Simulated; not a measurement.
# How long does r²SCAN take for AlSbO3?

The system is a periodic cell of composition AlSbO3. A run at the r²SCAN level (20 atoms, 5×4×2 k mesh) took 2.2 min, on 2 threads of an Arm Neoverse V1.

Cell: 20 atoms, edges of 5.118, 5.503 and 11.530 Å, angles of 89.9°, 90° and 89.9°, 16.24 Å³ per atom. Single points with forces, stress, populations and field gradients, run with an electronic-structure code. Settings: a 5×4×2 k mesh. Each run used 2 threads of an Arm Neoverse V1.
- PBE+SOC (plane waves to 420 eV with fully relativistic PAW; noncollinear spin): 11 min; gap 3.95 eV, pressure 0.4 GPa, largest force 0.014 eV/Å
- r²SCAN (plane waves to 500 eV with PAW; no spin polarisation): 2.2 min; gap 4.42 eV, pressure −3.8 GPa, largest force 0.613 eV/Å

No cost ratio is given, since the runs differ in settings.

The r²SCAN run was launched with `dft run input.yaml --threads 2 --pin off --max-ram 5120MiB --backend cpu --events-out ev --progress --plain --runs-dir out`.

Times are wall-clock times, each measured once on a shared host, where other jobs can slow it. The times of the program are those of a development build of December 2026. With spin, its times can include a search for a lower state. Gaps are read on the k mesh, which can miss the band edges. The results hold for the settings shown, and need not be converged.
